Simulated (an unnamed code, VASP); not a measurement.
WSeS: results and run times by method

The system is a slab of composition WSeS. A run at the HSE06 level (3 atoms, 6×6×1 k mesh) took 54 s in the unnamed code, on 4 threads of an Arm Neoverse V2.

Cell: 3 atoms, edges of 3.247, 3.247 and 31.035 Å, angles of 90°, 90° and 120°. Single points with forces and stress, run with the unnamed code. Settings: no spin polarisation.

Method  Basis        k mesh   Gap (eV)  Largest force (eV/Å)  Wall time  Hardware                                                 Notes
PBE     PAW, 420 eV  12×12×1  1.68      0.361                 9.5 s      4 threads, Intel Xeon at 2.5 GHz (Skylake/Cascade Lake)  also bands on a path
PBEsol  PAW, 420 eV  6×6×1    1.67      0.125                 2.1 s      4 threads, Arm Neoverse V2                               also fields on a grid
r²SCAN  PAW, 500 eV  12×12×1  1.79      0.002                 21 s       4 threads, Intel Xeon at 2.5 GHz (Skylake/Cascade Lake)  also bands on a path
HF      PAW, 420 eV  6×6×1    6.15      0.390                 30 s       1 × NVIDIA H100 + 2 threads, AMD EPYC 7R13 (Zen 3)       also bands on a path
HSE06   PAW, 420 eV  6×6×1    2.15      0.195                 54 s       4 threads, Arm Neoverse V2                               also fields on a grid
PBE0    PAW, 420 eV  6×6×1    2.81      0.185                 27 s       1 × NVIDIA H100 + 2 threads, AMD EPYC 7R13 (Zen 3)       also bands on a path

On like hardware and at like settings, HSE06 took about 26 times as long as PBEsol. No ratio to PBEsol is drawn for r²SCAN or PBE0, since the runs differ in hardware and settings. The gap is 0.48 eV wider with HSE06 than with PBEsol.

Another structure of this composition, at the start: 3 atoms, edges of 3.253, 3.253 and 31.035 Å, angles of 90°, 90° and 120°. Relaxations of the atoms and part of the cell, computed with the unnamed code. Settings: a 12×12×1 k mesh; no spin polarisation. Hardware for each run: one NVIDIA H100 GPU and 2 threads of an AMD EPYC 7R13 (Zen 3).

Method  Basis        Gap (eV)  Wall time
LDA     PAW, 420 eV  1.83      11 s
r²SCAN  PAW, 500 eV  1.79      13 s

No cost ratio is given, since the runs differ in settings.

Cell: 3 atoms, edges of 3.247, 3.247 and 31.035 Å, angles of 90°, 90° and 120°. Single points with forces and stress, computed with VASP 6.6.1. Settings: no spin polarisation. Hardware for each run: 1 MPI rank on an AMD EPYC (Zen 5).

Method  Basis                      k mesh   Gap (eV)  Largest force (eV/Å)  Notes
PBE     PAW (S, Se, W_sv), 400 eV  12×12×1  1.68      0.409
r²SCAN  PAW (S, Se, W_sv), 440 eV  12×12×1  1.80      0.050                 also fields on a grid
PBE0    PAW (S, Se, W_sv), 400 eV  6×6×1    2.84      0.216

The starting cell is the same as just above. Relaxation of the atoms and part of the cell, run with the unnamed code. Further output: fields on a grid. Settings: plane waves to 420 eV with PAW; a 6×6×1 k mesh; no spin polarisation. HSE06 took 84 s on one NVIDIA H100 GPU and 2 threads of an AMD EPYC 7R13 (Zen 3). Result: gap 2.25 eV.

The HSE06 (single point) run was launched with:
    dft run input.yaml --threads 4 --pin off --max-ram 4608MiB --backend cpu --events-out ev --progress --plain --runs-dir out

Each time is the wall time of a single run on a host shared with other jobs, which makes it rough. Other jobs may have used the GPU too. The unnamed code was a development build of December 2026, and later builds may differ in speed. Gaps lie between the cell's highest filled and lowest empty level on the k mesh. Results belong to these settings; their convergence is not shown here.
